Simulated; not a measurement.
# C5H12N2 at 3 levels of theory: results, times and hardware

C5H12N2 (SMILES NC1CCCC1N) has 19 atoms, and is taken here as neutral and with spin multiplicity 1. A run at the CCSD(T)/def2-SVP level (158 basis functions) needed 3.8 min, on 2 threads of an AMD EPYC (Zen 3). Every run below took under five minutes.

Neighbour distances: C–N 1.45 Å, C–C 1.53 to 1.55 Å, N–H 1.02 Å, C–H 1.10 to 1.11 Å. Single points, computed with an electronic-structure code. Hardware for each run: 2 threads of an AMD EPYC (Zen 3).
- MP2 (def2-TZVPP, 385 functions; 7 frozen orbitals): 70 s; energy −306.62072 hartree, correlation energy −1.28884 hartree
- CCSD(T) (def2-SVP, 158 functions; 7 frozen orbitals): 3.8 min; energy −306.15217 hartree, correlation energy −1.16034 hartree

No cost ratio is given, since the runs differ in settings.

Another geometry was used too. Neighbour distances: C–N 1.45 Å, C–C 1.52 to 1.55 Å, N–H 1.01 to 1.02 Å, C–H 1.09 to 1.10 Å. Single point, computed with an electronic-structure code. Settings: def2-SVP (158 functions); no search from other starts. r²SCAN-D4 took 9.6 s on 2 threads of an AMD EPYC (Zen 3). Result: energy −306.84088 hartree, HOMO–LUMO gap 6.65 eV.

The CCSD(T)/def2-SVP run was launched with `dft run input.yaml --threads 2 --pin off --max-ram 5220MiB --events-out events.jsonl --progress --plain --runs-dir runs`.

Each time is the wall time of a single run on a host shared with other jobs, which makes it rough. The program was a development build of December 2026, and later builds may differ in speed. Unless noted, its times include a search for a lower state from other starts. Results belong to these settings; their convergence is not shown here.
